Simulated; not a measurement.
# The cost of calculations on Cu6Br3Cl3

The system is an interface cell of composition Cu6Br3Cl3. A run at the HSE06 level (12 atoms, 4×4×1 k mesh) took 12 s, on one NVIDIA H100 GPU and 2 threads of an AMD EPYC 7R13 (Zen 3). Every run below took under a minute.

Cell: 12 atoms, edges of 3.740, 3.740 and 19.432 Å, angles of 90°, 90° and 120°. Single points with forces, populations and analysis of states, run with an electronic-structure code. Settings: a 4×4×1 k mesh; no spin polarisation. Each run used one NVIDIA H100 GPU and 2 threads of an AMD EPYC 7R13 (Zen 3).

| Method | Basis | Gap (eV) | Largest force (eV/Å) | Wall time | Notes |
| --- | --- | --- | --- | --- | --- |
| r²SCAN | PAW, 500 eV | 0.95 | 0.063 | 3.9 s | also fields on a grid |
| HSE06 | PAW, 420 eV | 2.20 | 0.049 | 12 s |  |

No ratio is drawn from the two times, since the runs differ in settings.

The HSE06 run was launched with `dft run in.yaml --threads 2 --pin off --max-ram 20900MiB --runs-dir r --events-out ev --progress --plain --backend cuda --devices 0, --max-vram 18GiB`.

Times are wall-clock times, each measured once on a shared host, where other jobs can slow it. Other jobs may have used the GPU too. The times of the program are those of a development build of December 2026. Gaps lie between the cell's highest filled and lowest empty level on the k mesh. The results hold for the settings shown, and need not be converged.
